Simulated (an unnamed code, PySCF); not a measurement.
# The cost of calculations on C3H7FO3S

C3H7FO3S (SMILES COS(=O)(=O)CCF) has 15 atoms, and is taken here as neutral and with spin multiplicity 1. An NMR calculation at the PBE0/pcSseg-1 level (178 basis functions) needed 17 s in PySCF, on 1 thread of an AMD EPYC 9R14 (Zen 4).

Neighbour distances include: S–O 1.42 to 1.61 Å, C–S 1.83 Å, C–F 1.37 Å, C–O 1.41 Å. NMR calculations, run with PySCF 2.14.0 (with in-house routines). Settings: pcSseg-1 (178 functions); density fitting. Each run used 1 thread of an AMD EPYC 9R14 (Zen 4).

| Method | Mean C shielding (ppm) | Mean H shielding (ppm) | HOMO–LUMO gap (eV) | Wall time | Notes |
| --- | --- | --- | --- | --- | --- |
| revPBE | 115.9 | 27.55 | 7.51 | 25 s |  |
| PBE0 | 121.4 | 27.56 | 9.98 | 17 s | also field gradients |

No ratio is drawn from the two times, since the runs differ in settings.

Another geometry was used too. Neighbour distances include: S–O 1.43 to 1.62 Å, C–S 1.80 Å, C–F 1.37 Å, C–O 1.42 Å. Single point, run with the unnamed code. Settings: def2-SVP (151 functions); no search from other starts. r²SCAN-D4 result: energy −841.44569 hartree.

The r²SCAN-D4/def2-SVP run was launched with `dft run input.yaml --threads 4 --pin off --max-ram 7830MiB --events-out events.jsonl --progress --plain --runs-dir runs`.

Times are wall-clock times, each measured once on a shared host, where other jobs can slow it. The unnamed code was a development build of December 2026. The results hold for the settings shown, and need not be converged.
